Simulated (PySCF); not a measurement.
# Timings for C2H11AlO2Si: PBE0 and HSE06

C2H11AlO2Si (SMILES C[O+]([AlH3-])CO[SiH3]) has 17 atoms, and is taken here as neutral and with spin multiplicity 1. An NMR calculation at the HSE06/pcSseg-1 level (171 basis functions) took 64 s in PySCF, on 1 thread of an Arm Neoverse N1.

Neighbour distances include: Si–O 1.65 Å, Al–O 1.88 Å, C–O 1.36 to 1.42 Å, Si–H 1.46 Å. NMR calculations with field gradients, computed with PySCF 2.14.0 (with in-house routines). Settings: pcSseg-1 (171 functions); density fitting. Each run used 1 thread of an Arm Neoverse N1.
- HSE06: 64 s; mean C shielding 110.6 ppm, mean H shielding 27.12 ppm, HOMO–LUMO gap 6.61 eV
- PBE0 (also fields on a grid): 56 s; mean C shielding 111.4 ppm, mean H shielding 27.11 ppm, HOMO–LUMO gap 7.39 eV

No ratio is drawn from the two times, since the runs differ in settings.

Each time is the wall time of a single run on a host shared with other jobs, which makes it rough. Results belong to these settings; their convergence is not shown here.
